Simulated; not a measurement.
# The cost of calculations on C2H7NS

C2H7NS (SMILES CNCS) has 11 atoms, and is taken here as neutral and with spin multiplicity 3, which need not be its ground state. A run at the r²SCAN50/6-31++G** level (118 basis functions) took 11 s, on 2 threads of an AMD EPYC 7B13 (Zen 3). Every run below took under a minute.

Neighbour distances include: C–S 1.82 Å, C–N 1.44 to 1.45 Å, S–H 1.34 Å, N–H 1.01 Å. Single points with forces, run with an electronic-structure code. Settings: unrestricted. Each run used 2 threads of an AMD EPYC 7B13 (Zen 3).
- SVWN5 (cc-pVTZ-DK, 222 functions): 14 s; energy −531.80077 hartree, dipole 2.28 D
- r²SCAN50 (6-31++G**, 118 functions): 11 s; energy −533.01487 hartree, dipole 1.88 D

No cost ratio is given, since the runs differ in settings.

The r²SCAN50/6-31++G** run was launched with `dft run in.yaml --threads 2 --pin off --events-out ev --progress --plain --max-ram 4352MiB`.

Times are wall-clock times, each measured once on a host shared with other jobs, which makes it rough. The program was a development build of December 2026, and later builds may differ in speed. Unless noted, its times include a search for a lower state from other starts. The results hold for the settings shown, and need not be converged.
